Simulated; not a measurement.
# Timings for Ta2P2: PBE, PBE0 and more

Ta2P2 has 4 atoms, and is taken here with a charge of −1 and with spin multiplicity 2. A run at the PBE0-D4/def2-TZVPD level (172 basis functions) took 7.5 s, on 4 threads of an Arm Neoverse V1, building on an earlier run. Every run below took under a minute.

Neighbour distances: Ta–Ta 2.31 Å, Ta–P 2.40 Å, P–P 2.41 Å. Single points, computed with an electronic-structure code. Settings: def2-TZVPD (172 functions); unrestricted; no search from other starts; core potential; started from an earlier run. Each run used 4 threads of an Arm Neoverse V1.
- PBE-D4: 4.7 s; energy −796.53038 hartree
- r²SCAN-D4: 13 s; energy −796.75691 hartree
- PBE0-D4: 7.5 s; energy −796.47209 hartree

No ratio to PBE-D4 is drawn for r²SCAN-D4 or PBE0-D4, because of a start from an earlier run. The highest filled level lies above zero in at least one run, where the extra charge is then held only by the finite basis.

The PBE0-D4 run was launched with `dft run in.yaml --threads 4 --pin off --events-out ev --progress --plain --max-ram 3916MiB`.

Times are wall-clock times, each measured once on a host shared with other jobs, which makes it rough. The times of the program are those of a development build of December 2026. Results belong to these settings; their convergence is not shown here.
